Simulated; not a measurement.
The cost of calculations on C3Si

C3Si has 4 atoms, and is taken here as neutral and with spin multiplicity 3, which need not be its ground state. A run at the CCSD(T)/def2-TZVPP level (135 basis functions) needed 8.0 s, on 4 threads of an Arm Neoverse V2, building on an earlier run.

Neighbour distances: Si–C 1.92 Å, C–C 1.37 to 1.51 Å. Single points, run with an electronic-structure code. Settings: unrestricted; no search from other starts; started from an earlier run. Each one ran with 4 threads of an Arm Neoverse V2.

Method     Basis                       Energy (hartree)  Correlation energy (hartree)  Wall time  Notes
PBE-D4     def2-TZVP (130 functions)   −403.29978        –                             1.1 s
r²SCAN-D4  def2-TZVP (130 functions)   −403.49100        –                             2.7 s
HF         def2-TZVP (130 functions)   −402.32878        –                             0.70 s
B3LYP-D4   def2-TZVP (130 functions)   −403.60140        –                             1.3 s
BHLYP-D4   def2-TZVP (130 functions)   −403.50872        –                             1.4 s
PBE0-D4    def2-TZVP (130 functions)   −403.32125        –                             1.2 s
MP2        def2-TZVP (130 functions)   −402.81306        −0.48427                      0.85 s     8 frozen orbitals
RPA@PBE    def2-TZVP (130 functions)   −403.10312        −0.82386                      1.5 s      8 frozen orbitals
CCSD(T)    def2-TZVPP (135 functions)  −402.87331        −0.54441                      8.0 s      8 frozen orbitals

No ratio to PBE-D4/def2-TZVP is drawn for the higher levels, because of different settings or a start from an earlier run.

The CCSD(T)/def2-TZVPP run was launched with:
    dft run in.yaml --threads 4 --pin off --events-out ev --progress --plain --max-ram 3916MiB

Each time is the wall time of a single run on a host shared with other jobs, which makes it rough. The times of the program are those of a development build of December 2026. The results hold for the settings shown, and need not be converged.
